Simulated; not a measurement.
# How long does PBE0 take for Mn2F4?

Mn2F4 has 6 atoms, and is taken here with a charge of −1 and with spin multiplicity 10, which need not be its ground state. A run at the PBE0-D4/def2-TZVPD level (256 basis functions) took 18 s, on 4 threads of an Arm Neoverse V1. Every run below took under a minute.

Neighbour distances: Mn–Mn 3.09 Å, Mn–F 1.79 to 2.00 Å. Single points, run with an electronic-structure code. Settings: def2-TZVPD (256 functions); unrestricted; no search from other starts. Each one ran with 4 threads of an Arm Neoverse V1.

| Method | Energy (hartree) | Wall time | Notes |
| --- | --- | --- | --- |
| PBE-D4 | −2701.05225 | 7.5 s | started from an earlier run |
| r²SCAN-D4 | −2701.70345 | 20 s | started from an earlier run |
| PBE0-D4 | −2701.08245 | 18 s |  |

No ratio to PBE-D4 is drawn for r²SCAN-D4 or PBE0-D4, because of different settings or a start from an earlier run. The highest filled level lies above zero in at least one run, where the extra charge is then held only by the finite basis. ⟨S²⟩ of the unrestricted determinant reaches 25.21, against 24.75 for a pure spin state.

The PBE0-D4 run was launched with `dft run in.yaml --threads 4 --pin off --events-out ev --progress --plain --max-ram 8704MiB`.

Each time is the wall time of a single run on a shared host, where other jobs can slow it. The program was a development build of December 2026, and later builds may differ in speed. The results hold for the settings shown, and need not be converged.
